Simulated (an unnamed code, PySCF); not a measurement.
# C3H10GeO2: results and run times by method

C3H10GeO2 (SMILES COC(C)[O][GeH3]) has 16 atoms, and is taken here as neutral and with spin multiplicity 1. A run at the CCSD(T)/def2-SVP level (152 basis functions) needed 47 s in the unnamed code, on 4 threads of an Arm Neoverse V2.

Neighbour distances include: Ge–O 1.82 Å, C–O 1.41 to 1.42 Å, C–C 1.52 Å, Ge–H 1.55 Å. Single points, run with the unnamed code. Each run used 4 threads of an Arm Neoverse V2.
- MP2 (def2-TZVPP, 343 functions; 14 frozen orbitals): 9.6 s; energy −2345.88752 hartree, correlation energy −1.26321 hartree
- CCSD(T) (def2-SVP, 152 functions; 14 frozen orbitals): 47 s; energy −2345.16905 hartree, correlation energy −1.12227 hartree

No cost ratio is given, since the runs differ in settings.

Another geometry was used too. Neighbour distances include: Ge–O 1.77 Å, C–O 1.38 to 1.41 Å, C–C 1.53 Å, Ge–H 1.49 to 1.50 Å. TDDFT calculation with polarisability, computed with PySCF 2.14.0 (with in-house routines). Settings: def2-SVPD (224 functions); density fitting; PBE0 (6 singlets and 2 triplets). Result: lowest singlet excitation 6.64 eV, HOMO–LUMO gap 7.82 eV.

Another geometry was used too. Neighbour distances include: Ge–O 1.77 Å, C–O 1.39 to 1.41 Å, C–C 1.52 Å, Ge–H 1.49 to 1.50 Å. Single point, computed with the unnamed code. Settings: def2-SVP (152 functions); no search from other starts. r²SCAN-D4 took 2.3 s on 4 threads of an Arm Neoverse V2. Result: energy −2347.16201 hartree.

The CCSD(T)/def2-SVP run was launched with `dft run input.yaml --threads 4 --pin off --max-ram 7830MiB --events-out events.jsonl --progress --plain --runs-dir runs`.

Each time is the wall time of a single run on a host shared with other jobs, which makes it rough. The unnamed code was a development build of December 2026, and later builds may differ in speed. Unless noted, its times include a search for a lower state from other starts. The results hold for the settings shown, and need not be converged.
